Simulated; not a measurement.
# What r²SCAN and CCSD(T) cost for C4H9NSi2

C4H9NSi2 has 16 atoms, and is taken here as neutral and with spin multiplicity 1. A run at the CCSD(T)/def2-SVP level (151 basis functions) took 51 s, on 2 threads of an Intel Xeon at 2.7 GHz. Every run below took under a minute.

Neighbour distances include: Si–Si 2.60 Å, Si–N 1.75 Å, Si–C 1.84 to 1.91 Å, C–C 1.22 to 1.53 Å. Single points, computed with an electronic-structure code. Each run used 2 threads of an Intel Xeon at 2.7 GHz.

| Method | Basis | Energy (hartree) | Correlation energy (hartree) | Wall time | Notes |
| --- | --- | --- | --- | --- | --- |
| MP2 | def2-TZVPP (365 functions) | −790.22374 | −1.09205 | 28 s | 15 frozen orbitals |
| CCSD(T) | def2-SVP (151 functions) | −789.67188 | −0.99031 | 51 s | 15 frozen orbitals |

No cost ratio is given, since the runs differ in settings.

Another geometry was used too. Neighbour distances include: Si–Si 2.70 Å, Si–N 1.74 Å, Si–C 1.85 to 1.92 Å, C–C 1.20 to 1.52 Å. Single point, computed with an electronic-structure code. Settings: def2-SVP (151 functions); no search from other starts. r²SCAN-D4 took 2.8 s on 2 threads of an Intel Xeon at 2.7 GHz. Result: energy −791.03842 hartree.

The CCSD(T)/def2-SVP run was launched with `dft run input.yaml --threads 2 --pin off --max-ram 5220MiB --events-out events.jsonl --progress --plain --runs-dir runs`.

Each time is the wall time of a single run on a shared host, where other jobs can slow it. The times of the program are those of a development build of December 2026. Unless noted, its times include a search for a lower state from other starts. The results hold for the settings shown, and need not be converged.
